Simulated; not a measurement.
# How long does HSE06 take for In13Se11?

The system is a supercell of composition In13Se11. A run at the HSE06 level (24 atoms, 1×1×1 shifted k mesh) finished in 3.5 min, on 8 threads of an Arm Neoverse V2, building on an earlier run. Every run below took under five minutes.

Cell: 24 atoms, edges of 7.947, 11.921 and 8.447 Å, angles of 76.4°, 76.4° and 60°, 27.79 Å³ per atom. Single points with forces, computed with an electronic-structure code. Settings: a 1×1×1 shifted k mesh; spin-polarised; total moment held.
- PBEsol (plane waves to 550 eV with PAW (an earlier set)): 15 s on 8 threads of an Arm Neoverse V2; gap 0.20 eV, largest force 0.028 eV/Å, net moment 1.00 μB
- r²SCAN (plane waves to 500 eV with PAW (an earlier set)): 22 s on 8 threads of an Arm Neoverse V2; gap 0.42 eV, largest force 0.196 eV/Å, net moment 1.00 μB
- HSE06 (plane waves to 420 eV with PAW (an earlier set); started from an earlier run; also populations, field gradients and analysis of states): 3.5 min on 8 threads of an Arm Neoverse V2; largest force 0.220 eV/Å
- HSE06 (plane waves to 420 eV with PAW (an earlier set); started from an earlier run; also populations, field gradients and analysis of states): 55 s on one NVIDIA H100 GPU and 2 threads of an AMD EPYC 7R13 (Zen 3); largest force 0.220 eV/Å

No ratio to PBEsol is drawn for r²SCAN, HSE06 (CPU) or HSE06 (GPU), since the runs differ in hardware or settings. At one k point in this cell, the results of HSE06 (CPU) and HSE06 (GPU) may be off.

The HSE06 (CPU) run was launched with `dft run input.yaml --threads 8 --pin off --max-ram 19783MiB --backend cpu --events-out ev --progress --plain --runs-dir out`.

Each time is the wall time of a single run on a host shared with other jobs, which makes it rough. Other jobs may have used the GPU too. The times of the program are those of a development build of December 2026. With spin, its times can include a search for a lower state. Gaps lie between the cell's highest filled and lowest empty level on the k mesh. The 1×1×1 mesh is coarse, and a denser one would cost more. The results hold for the settings shown, and need not be converged.
